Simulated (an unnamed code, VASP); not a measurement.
The cost of calculations on V

The system is a periodic cell of composition V. A run at the HSE06 level (1 atom, 1×1×1 k mesh) took 56 s in the unnamed code, on 4 threads of an Arm Neoverse V1.

Cell: 1 atom, edges of 14.000, 14.400 and 14.800 Å, angles of 90°. Single points, computed with the unnamed code. Settings: a 1×1×1 k mesh; spin-polarised; symmetry off.

Method   Basis                      Gap (eV)  Net moment (μB)  Wall time  Hardware
PBE      PAW (another set), 420 eV  none      5.00             4.8 min    4 threads, Intel Xeon Platinum 8259CL (Cascade Lake)
r²SCAN   PAW (another set), 500 eV  0.78      5.00             12 min     4 threads, Arm Neoverse V2
HSE06    PAW (another set), 420 eV  2.71      5.00             56 s       4 threads, Arm Neoverse V1
r²SCAN0  PAW (another set), 500 eV  3.43      5.00             3.8 min    4 threads, Arm Neoverse V2
r²SCANh  PAW (another set), 500 eV  2.12      5.00             2.4 min    4 threads, Arm Neoverse V2

No ratio to PBE is drawn for the higher levels, since the runs differ in hardware and settings. HSE06 gives a gap of 2.71 eV where PBE gives none.

The cell is the same as above. Single points with populations, run with VASP 6.6.1. Settings: a 1×1×1 k mesh; spin-polarised; symmetry off.

Method  Basis               Gap (eV)  Net moment (μB)  Hardware
PBE     PAW (V_sv), 400 eV  0.06      5.00             1 MPI rank, Intel Xeon Platinum 8375C (Ice Lake)
r²SCAN  PAW (V_sv), 440 eV  none      5.00             1 MPI rank, Intel Xeon Platinum 8488C (Sapphire Rapids)
HSE06   PAW (V_sv), 400 eV  2.69      5.00             1 MPI rank, Intel Xeon Platinum 8375C (Ice Lake)

The gap is 2.63 eV wider with HSE06 than with PBE.

The HSE06 (unnamed code) run was launched with:
    dft run input.yaml --threads 4 --pin off --max-ram 10240MiB --backend cpu --events-out ev --progress --plain --runs-dir out

Each time is the wall time of a single run on a shared host, where other jobs can slow it. The times of the unnamed code are those of a development build of December 2026. With spin, its times can include a search for a lower state. Gaps lie between the cell's highest filled and lowest empty level on the k mesh. The results hold for the settings shown, and need not be converged.
